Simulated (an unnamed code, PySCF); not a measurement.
# The cost of calculations on CH8GeOSi

CH8GeOSi (SMILES CO[SiH2][GeH3]) has 12 atoms, and is taken here as neutral and with spin multiplicity 1. A run at the CCSD(T)/def2-TZVPP level (264 basis functions) took 3.8 min in the unnamed code, on 4 threads of an Arm Neoverse V1. Every run below took under five minutes.

Neighbour distances include: Ge–Si 2.39 Å, Si–O 1.65 Å, C–O 1.41 Å, Ge–H 1.54 Å. Single points, computed with the unnamed code. Each one ran with 4 threads of an Arm Neoverse V1.

| Method | Basis | Energy (hartree) | Correlation energy (hartree) | HOMO–LUMO gap (eV) | Dipole (D) | Wall time | Notes |
| --- | --- | --- | --- | --- | --- | --- | --- |
| LDA | def2-TZVPP (264 functions) | −2479.42990 | – | 5.21 | – | 1.4 s |  |
| BLYP-D4 | def2-TZVPP (264 functions) | −2484.73818 | – | 5.41 | – | 2.3 s |  |
| B97M-V | def2-TZVPP (264 functions) | −2484.23411 | – | 5.90 | – | 11 s |  |
| r²SCAN-D4 | def2-TZVPP (264 functions) | −2484.61755 | – | 5.94 | 1.04 | 6.0 s | also forces |
| HSE06-D4 | def2-TZVPP (264 functions) | −2484.19025 | – | 6.69 | – | 4.0 s |  |
| PBE0-D4 | def2-TZVPP (264 functions) | −2484.20347 | – | 7.46 | – | 3.7 s |  |
| ωB97X-V | def2-TZVPP (264 functions) | −2484.44461 | – | 11.77 | – | 9.5 s |  |
| B2PLYP | def2-TZVPP (264 functions) | −2484.13321 | – | – | – | 6.5 s | 16 frozen orbitals |
| MP2 | def2-QZVPP (513 functions) | −2482.93763 | −1.10744 | – | – | 29 s | 16 frozen orbitals |
| RPA@PBE | def2-TZVPP (264 functions) | −2483.05670 | −1.35328 | – | – | 6.0 s | 16 frozen orbitals |
| CCSD(T) | def2-TZVPP (264 functions) | −2482.65271 | −0.87979 | – | – | 3.8 min | 16 frozen orbitals |

On like hardware and at like settings, B2PLYP/def2-TZVPP took about 4.7 times as long as LDA/def2-TZVPP, RPA@PBE/def2-TZVPP about 4.3 times and CCSD(T)/def2-TZVPP about 160 times. No ratio to LDA/def2-TZVPP is drawn for r²SCAN-D4/def2-TZVPP or MP2/def2-QZVPP, since the runs differ in settings.

Another geometry was used too. Neighbour distances include: Ge–Si 2.31 Å, Si–O 1.62 Å, C–O 1.40 Å, Ge–H 1.50 Å. TDDFT calculations with polarisability, run with PySCF 2.14.0 (with in-house routines). Settings: density fitting.

| Method | Basis | Lowest singlet excitation (eV) | HOMO–LUMO gap (eV) | Hardware | Notes |
| --- | --- | --- | --- | --- | --- |
| BLYP | Sadlej pVTZ (216 functions) | 5.53 | 5.49 | 1 thread, Arm Neoverse V2 | 1 singlet and 2 triplets; Tamm–Dancoff; continuum solvent, dimethylsulfoxide |
| PBE0 | def2-SVPD (169 functions) | 6.52 | 7.92 | 1 thread, Arm Neoverse N1 | 6 singlets and 2 triplets; also fields on a grid |

The CCSD(T)/def2-TZVPP run was launched with `dft run in.yaml --threads 4 --pin off --events-out ev --progress --plain --max-ram 10444MiB`.

Times are wall-clock times, each measured once on a shared host, where other jobs can slow it. The times of the unnamed code are those of a development build of December 2026. Unless noted, its times include a search for a lower state from other starts. Results belong to these settings; their convergence is not shown here.
